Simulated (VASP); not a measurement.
# What PBE and r²SCAN cost for Ga4SnS3

The system is a crystal of composition Ga4SnS3. A run at the r²SCAN level (8 atoms, 8×8×4 k mesh) took 16 min in VASP, with 1 MPI rank on an AMD EPYC (Zen 5).

Cell: 8 atoms, space group P4/mmm, edges of 3.921, 3.921 and 10.585 Å, angles of 90°, 20.34 Å³ per atom. Single points with forces and stress, computed with VASP 6.6.1. Settings: an 8×8×4 k mesh; no spin polarisation.

| Method | Basis | Gap (eV) | Pressure (GPa) | Largest force (eV/Å) | Wall time | Hardware | Notes |
| --- | --- | --- | --- | --- | --- | --- | --- |
| PBE | PAW (Ga_d, S, Sn_d), 500 eV | none | 0.0 | 0.004 | 7.8 min | 1 MPI rank, virtual AMD Turin |  |
| r²SCAN | PAW (Ga_d, S, Sn_d), 550 eV | none | −2.2 | 0.237 | 16 min | 1 MPI rank, AMD EPYC (Zen 5) | also fields on a grid |

No ratio is drawn from the two times, since the runs differ in hardware and settings. The time of r²SCAN includes a first step with PBE, which took 4.3 min. A busy host probably lengthened the run of PBE.

Each step of the r²SCAN run was launched with `mpirun -np 1 vasp_std > vasp.out`.

Each time is the wall time of a single run on a shared host, where other jobs can slow it. The results hold for the settings shown, and need not be converged.
